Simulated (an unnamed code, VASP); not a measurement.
# Timings for Ag32Cl33: HSE06

The system is a supercell of composition Ag32Cl33 with a charge of −1 per cell. A relaxation of the atoms at the HSE06 level (65 atoms, 1×1×1 shifted k mesh) finished in 39 s in the unnamed code, on one NVIDIA GB200 GPU and 8 threads of an Arm Neoverse V2.

Starting cell: 65 atoms, edges of 10.895 Å, angles of 90°, 19.90 Å³ per atom. Relaxation of the atoms, run with the unnamed code. Further output: populations and analysis of states. Settings: plane waves to 420 eV with PAW; a 1×1×1 shifted k mesh; no spin polarisation; symmetry off. HSE06 took 39 s on one NVIDIA GB200 GPU and 8 threads of an Arm Neoverse V2. Result: gap 3.33 eV.

Cell: 65 atoms, edges of 10.895 Å, angles of 90°, 19.90 Å³ per atom. Its atoms' positions may differ from those above. Single point with forces and stress, run with VASP 6.6.1. Settings: plane waves to 400 eV with PAW (Ag, Cl); a 1×1×1 shifted k mesh; no spin polarisation; symmetry off; PBEsol. Result: largest force 0.022 eV/Å.

A busy host probably lengthened the run of PBEsol.

The HSE06 run was launched with `dft run in.yaml --threads 8 --pin off --max-ram 118750MiB --runs-dir r --events-out ev --progress --plain --backend cuda --devices 0, --max-vram 170GiB`.

Each time is the wall time of a single run on a host shared with other jobs, which makes it rough. Other jobs may have used the GPU too. The times of the unnamed code are those of a development build of December 2026. Gaps lie between the cell's highest filled and lowest empty level on the k mesh. Results belong to these settings; their convergence is not shown here.
